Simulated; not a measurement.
# What PBE and CCSD(T) cost for AlH2OF2

AlH2OF2 has 6 atoms, and is taken here with a charge of +1 and with spin multiplicity 1. A run at the CCSD(T)/def2-TZVPP level (163 basis functions) needed 28 s, on 2 threads of an Arm Neoverse V1. Every run below took under a minute.

Neighbour distances: Al–F 1.61 to 1.85 Å, Al–O 1.62 Å, F–H 0.94 Å, O–H 0.96 Å. Single points, computed with an electronic-structure code. Settings: def2-TZVPP (163 functions). Each run used 2 threads of an Arm Neoverse V1.
- PBE-D4: 1.4 s; energy −518.12737 hartree
- r²SCAN-D4: 2.6 s; energy −518.39201 hartree
- B3LYP-D4: 1.7 s; energy −518.56071 hartree
- PBE0-D4: 1.8 s; energy −518.14858 hartree, HOMO–LUMO gap 8.19 eV
- ωB97M-V: 6.5 s; energy −518.45115 hartree
- CCSD(T) (8 frozen orbitals): 28 s; energy −517.68388 hartree, correlation energy −0.84111 hartree

At the same numerical settings on the same kind of machine, r²SCAN-D4 took about 1.9 times as long as PBE-D4, ωB97M-V about 4.8 times and CCSD(T) about 21 times.

The CCSD(T) run was launched with `dft run in.yaml --threads 2 --pin off --events-out ev --progress --plain --max-ram 4352MiB`.

Each time is the wall time of a single run on a shared host, where other jobs can slow it. The program was a development build of December 2026, and later builds may differ in speed. Unless noted, its times include a search for a lower state from other starts. The results hold for the settings shown, and need not be converged.
